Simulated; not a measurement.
# What PBEsol and HSE06 cost for Zn8Ga16HO31

The system is a supercell of composition Zn8Ga16HO31. A relaxation of the atoms at the HSE06 level (56 atoms, 1×1×1 shifted k mesh) finished in 52 s, on one NVIDIA GB300 GPU and 8 threads of an Arm Neoverse V2.

Starting cell: 56 atoms, edges of 8.340 Å, angles of 90°, 10.36 Å³ per atom. Relaxation of the atoms, run with an electronic-structure code. Further output: populations and analysis of states. Settings: plane waves to 420 eV with PAW; a 1×1×1 shifted k mesh; spin-polarised; symmetry off. HSE06 took 52 s on one NVIDIA GB300 GPU and 8 threads of an Arm Neoverse V2. Result: gap 0.42 eV, net moment 1.00 μB.

At one k point in this cell, the results of HSE06 may be off.

Starting cell: 56 atoms, edges of 8.340 Å, angles of 90°, 10.36 Å³ per atom. Its atoms' positions may differ from those above. Relaxation of the atoms, run with an electronic-structure code. Further output: populations. Settings: plane waves to 420 eV with PAW; a 1×1×1 shifted k mesh; spin-polarised; symmetry off. PBEsol took 7.2 s on one NVIDIA GB300 GPU and 8 threads of an Arm Neoverse V2. Result: gap 0.05 eV, net moment 0.83 μB.

The HSE06 run was launched with `dft run in.yaml --threads 8 --pin off --max-ram 118750MiB --runs-dir r --events-out ev --progress --plain --backend cuda --devices 0,`.

Times are wall-clock times, each measured once on a host shared with other jobs, which makes it rough. Other jobs may have used the GPU too. The times of the program are those of a development build of December 2026. With spin, its times can include a search for a lower state. Gaps lie between the cell's highest filled and lowest empty level on the k mesh. The 1×1×1 mesh is coarse, and a denser one would cost more. The results hold for the settings shown, and need not be converged.
